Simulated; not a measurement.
# What PBE and r²SCAN cost for BaGa2S2

The system is a crystal of composition BaGa2S2. A run at the r²SCAN level (5 atoms, 6×6×8 k mesh) needed 2.4 min, on 1 thread of an Intel Xeon at 2.5 GHz (Skylake/Cascade Lake).

Starting cell: 5 atoms, space group C2/m, edges of 5.799, 5.799 and 4.602 Å, angles of 106.5°, 106.5° and 82°, 28.40 Å³ per atom. Relaxation of cell and atoms, run with an electronic-structure code. Further output: fields on a grid. Settings: plane waves to 420 eV with PAW; a 6×6×8 k mesh; no spin polarisation. PBE took 1.9 min on 3 threads of an Intel Xeon at 2.5 GHz (Skylake/Cascade Lake). Result: relaxed volume 28.40 Å³/atom, no gap.

The cell is the same as at the start above. Single point with forces and stress, run with an electronic-structure code. Settings: plane waves to 500 eV with PAW; a 6×6×8 k mesh; no spin polarisation. r²SCAN took 2.4 min on 1 thread of an Intel Xeon at 2.5 GHz (Skylake/Cascade Lake). Result: no gap, pressure −1.3 GPa, largest force 0.134 eV/Å.

The r²SCAN run was launched with `dft run input.yaml --threads 1 --pin off --max-ram 2560MiB --backend cpu --events-out ev --progress --plain --runs-dir out`.

Each time is the wall time of a single run on a host shared with other jobs, which makes it rough. The times of the program are those of a development build of December 2026. Results belong to these settings; their convergence is not shown here.
